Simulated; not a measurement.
# C5H6ClNO at 3 levels of theory: results, times and hardware

C5H6ClNO (SMILES COc1[nH]ccc1Cl) has 14 atoms, and is taken here as neutral and with spin multiplicity 1. A run at the CCSD(T)/def2-SVP level (146 basis functions) needed 74 s, on 2 threads of an Arm Neoverse V2. Every run below took under five minutes.

Neighbour distances include: C–Cl 1.74 Å, C–O 1.35 to 1.42 Å, C–N 1.37 to 1.38 Å, C–C 1.38 to 1.43 Å. Single points, computed with an electronic-structure code. Each run used 2 threads of an Arm Neoverse V2.

| Method | Basis | Energy (hartree) | Correlation energy (hartree) | Wall time | Notes |
| --- | --- | --- | --- | --- | --- |
| MP2 | def2-TZVPP (343 functions) | −783.16828 | −1.43111 | 20 s | 12 frozen orbitals |
| CCSD(T) | def2-SVP (146 functions) | −782.45186 | −1.23621 | 74 s | 12 frozen orbitals |

No cost ratio is given, since the runs differ in settings.

Another geometry was used too. Neighbour distances include: C–Cl 1.71 Å, C–O 1.35 to 1.41 Å, C–N 1.36 to 1.37 Å, C–C 1.36 to 1.41 Å. Single point, computed with an electronic-structure code. Settings: def2-SVP (146 functions); no search from other starts. r²SCAN-D4 took 4.2 s on 2 threads of an Arm Neoverse V2. Result: energy −783.69174 hartree, HOMO–LUMO gap 5.13 eV.

The CCSD(T)/def2-SVP run was launched with `dft run input.yaml --threads 2 --pin off --max-ram 5220MiB --events-out events.jsonl --progress --plain --runs-dir runs`.

Times are wall-clock times, each measured once on a host shared with other jobs, which makes it rough. The times of the program are those of a development build of December 2026. Unless noted, its times include a search for a lower state from other starts. Results belong to these settings; their convergence is not shown here.
